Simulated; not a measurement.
# How long does r²SCAN take for Li8NbO6?

The system is a periodic cell of composition Li8NbO6. A run at the r²SCAN level (15 atoms, 8×7×7 k mesh) took 6.5 min, on 1 thread of an Intel Xeon Platinum 8488C (Sapphire Rapids). Every run below took under ten minutes.

Cell: 15 atoms, space group P-1, edges of 5.431, 5.539 and 6.026 Å, angles of 91°, 115.9° and 119.2°, 9.07 Å³ per atom. Single points with forces, stress, populations and field gradients, computed with an electronic-structure code. Settings: an 8×7×7 k mesh; spin-polarised. Each one ran with 1 thread of an Intel Xeon Platinum 8488C (Sapphire Rapids).
- PBE (plane waves to 420 eV with PAW): 3.0 min; no gap, pressure −2.6 GPa, largest force 0.258 eV/Å, net moment 1.00 μB
- r²SCAN (plane waves to 500 eV with PAW): 6.5 min; gap 0.50 eV, pressure −5.6 GPa, largest force 0.452 eV/Å, net moment 1.00 μB

No ratio is drawn from the two times, since the runs differ in settings.

The r²SCAN run was launched with `dft run input.yaml --threads 1 --pin off --max-ram 3072MiB --backend cpu --events-out ev --progress --plain --runs-dir out`.

Times are wall-clock times, each measured once on a shared host, where other jobs can slow it. The program was a development build of December 2026, and later builds may differ in speed. With spin, its times can include a search for a lower state. Gaps are read on the k mesh, which can miss the band edges. The results hold for the settings shown, and need not be converged.
